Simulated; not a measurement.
Timings for BeSi2H6: PBE, CCSD(T) and more

BeSi2H6 has 9 atoms, and is taken here with a charge of −1 and with spin multiplicity 2. A run at the CCSD(T)/def2-TZVPD level (162 basis functions) took 46 s, on 4 threads of an Arm Neoverse V1, building on an earlier run.

Neighbour distances: Be–Si 2.19 Å, Si–H 1.50 Å. Single points, run with an electronic-structure code. Settings: def2-TZVPD (162 functions); unrestricted. Each run used 4 threads of an Arm Neoverse V1.

Method     Energy (hartree)  Correlation energy (hartree)  Wall time  Notes
PBE-D4     −596.98939        –                             9.0 s      no search from other starts; started from an earlier run
r²SCAN-D4  −597.26256        –                             19 s       no search from other starts; started from an earlier run
PBE0-D4    −597.05806        –                             37 s
CCSD(T)    −596.37761        −0.40444                      46 s       10 frozen orbitals; no search from other starts; started from an earlier run

No ratio to PBE-D4 is drawn for r²SCAN-D4, PBE0-D4 or CCSD(T), because of different settings or a start from an earlier run. The highest filled level lies above zero in at least one run, where the extra charge is then held only by the finite basis.

The CCSD(T) run was launched with:
    dft run in.yaml --threads 4 --pin off --events-out ev --progress --plain --max-ram 3916MiB

Times are wall-clock times, each measured once on a shared host, where other jobs can slow it. The times of the program are those of a development build of December 2026. Unless noted, its times include a search for a lower state from other starts. The results hold for the settings shown, and need not be converged.
